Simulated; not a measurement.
# Timings for CaMg2: PBE and r²SCAN

The system is a periodic cell of composition CaMg2. A relaxation of cell and atoms at the r²SCAN level (6 atoms, 6×6×6 k mesh) took 1.9 min, on 1 thread of an Arm Neoverse N1. Every run below took under five minutes.

Starting cell: 6 atoms, edges of 6.212 Å, angles of 60°, 28.22 Å³ per atom. Relaxations of cell and atoms, computed with an electronic-structure code. Settings: a 6×6×6 k mesh; no spin polarisation.

| Method | Basis | Relaxed volume (Å³/atom) | Gap (eV) | Wall time | Hardware |
| --- | --- | --- | --- | --- | --- |
| PBE-D3(BJ) | PAW, 420 eV | 26.98 | none | 37 s | 1 thread, Arm Neoverse V1 |
| r²SCAN | PAW, 500 eV | 28.29 | none | 1.9 min | 1 thread, Arm Neoverse N1 |

No cost ratio is given, since the runs differ in hardware and settings.

The r²SCAN run was launched with `dft run input.yaml --threads 1 --pin off --max-ram 3072MiB --backend cpu --events-out ev --progress --plain --runs-dir out`.

Times are wall-clock times, each measured once on a host shared with other jobs, which makes it rough. The times of the program are those of a development build of December 2026. Results belong to these settings; their convergence is not shown here.
